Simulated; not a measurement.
# Timings for C4H4F2O3: HF and r²SCAN

C4H4F2O3 (SMILES O=C(O)C1(F)CC(F)O1) has 13 atoms, and is taken here as neutral and with spin multiplicity 1. A run at the r²SCAN-D4/def2-SVP level (146 basis functions) needed 1.7 s, on 4 threads of an Arm Neoverse V2. Every run below took under ten seconds.

Neighbour distances include: C–F 1.36 to 1.37 Å, C–O 1.20 to 1.41 Å, C–C 1.53 to 1.54 Å, O–H 0.97 Å. Single points, computed with an electronic-structure code. Each run used 4 threads of an Arm Neoverse V2.

| Method | Basis | Energy (hartree) | Wall time | Notes |
| --- | --- | --- | --- | --- |
| r²SCAN-D4 | def2-SVP (146 functions) | −579.45859 | 1.7 s | no search from other starts |
| HF | STO-3G (49 functions) | −569.52794 | 0.18 s |  |

No cost ratio is given, since the runs differ in settings.

The r²SCAN-D4/def2-SVP run was launched with `dft run input.yaml --threads 4 --pin off --max-ram 7830MiB --events-out events.jsonl --progress --plain --runs-dir runs`.

Each time is the wall time of a single run on a shared host, where other jobs can slow it. The times of the program are those of a development build of December 2026. Unless noted, its times include a search for a lower state from other starts. Results belong to these settings; their convergence is not shown here.
